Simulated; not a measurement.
# CH2FNaS at 2 levels of theory: results, times and hardware

CH2FNaS has 6 atoms, and is taken here as neutral and with spin multiplicity 1. A run at the r²SCAN-D4/def2-SVP level (71 basis functions) finished in 3.6 s, on 2 threads of an AMD EPYC (Zen 3). Every run below took under ten seconds.

Neighbour distances include: Na–S 2.50 Å, C–S 1.79 Å, Na–F 2.76 Å, C–F 1.39 Å. Single points, computed with an electronic-structure code. Each run used 2 threads of an AMD EPYC (Zen 3).

| Method | Basis | Energy (hartree) | Wall time | Notes |
| --- | --- | --- | --- | --- |
| r²SCAN-D4 | def2-SVP (71 functions) | −699.25403 | 3.6 s | no search from other starts |
| HF | STO-3G (30 functions) | −689.63069 | 0.61 s |  |

No cost ratio is given, since the runs differ in settings.

The r²SCAN-D4/def2-SVP run was launched with `dft run input.yaml --threads 2 --pin off --max-ram 4350MiB --events-out events.jsonl --progress --plain --runs-dir runs`.

Each time is the wall time of a single run on a shared host, where other jobs can slow it. The times of the program are those of a development build of December 2026. Unless noted, its times include a search for a lower state from other starts. Results belong to these settings; their convergence is not shown here.
